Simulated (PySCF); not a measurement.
# C4H13BO at 2 levels of theory: results, times and hardware

C4H13BO has 19 atoms, and is taken here as neutral and with spin multiplicity 1. An NMR calculation at the PBE0/pcSseg-1 level (167 basis functions) finished in 64 s in PySCF, on 1 thread of an AMD EPYC.

Neighbour distances include: C–O 1.44 Å, B–O 1.63 Å, C–C 1.51 Å, C–H 1.10 Å. NMR calculations, computed with PySCF 2.14.0 (with in-house routines). Settings: pcSseg-1 (167 functions); density fitting. Each one ran with 1 thread of an AMD EPYC.
- KT2: 74 s; mean C shielding 137.0 ppm, mean H shielding 28.77 ppm, HOMO–LUMO gap 6.29 eV
- PBE0 (also field gradients and fields on a grid): 64 s; mean C shielding 139.3 ppm, mean H shielding 28.92 ppm, HOMO–LUMO gap 8.54 eV

No cost ratio is given, since the runs differ in settings.

Each time is the wall time of a single run on a host shared with other jobs, which makes it rough. The results hold for the settings shown, and need not be converged.
